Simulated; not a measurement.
# How long does r²SCAN take for Ba2Cu3O4Cl2?

The system is a crystal of composition Ba2Cu3O4Cl2. A relaxation of cell and atoms at the r²SCAN level (11 atoms, 6×6×6 k mesh) finished in 32 s, on 4 threads of an AMD EPYC 9R45 (Zen 5). Every run below took under a minute.

Starting cell: 11 atoms, space group I4/mmm, edges of 7.930 Å, angles of 139.3°, 139.3° and 58.9°, 19.10 Å³ per atom. Relaxation of cell and atoms, computed with an electronic-structure code. Settings: plane waves to 500 eV with PAW (an earlier set); a 6×6×6 k mesh; no spin polarisation. r²SCAN took 32 s on 4 threads of an AMD EPYC 9R45 (Zen 5). Result: relaxed volume 19.53 Å³/atom, no gap.

The cell is the same as at the start above. Single point with forces and stress, run with an electronic-structure code. Settings: plane waves to 420 eV with PAW; a 7×7×7 k mesh; no spin polarisation. PBE took 15 s on 4 threads of an Arm Neoverse V1. Result: no gap, pressure 2.0 GPa, largest force 0.483 eV/Å.

The r²SCAN run was launched with `dft run input.yaml --threads 4 --pin off --max-ram 10240MiB --backend cpu --events-out ev --progress --plain --runs-dir out`.

Times are wall-clock times, each measured once on a shared host, where other jobs can slow it. The program was a development build of December 2026, and later builds may differ in speed. Results belong to these settings; their convergence is not shown here.
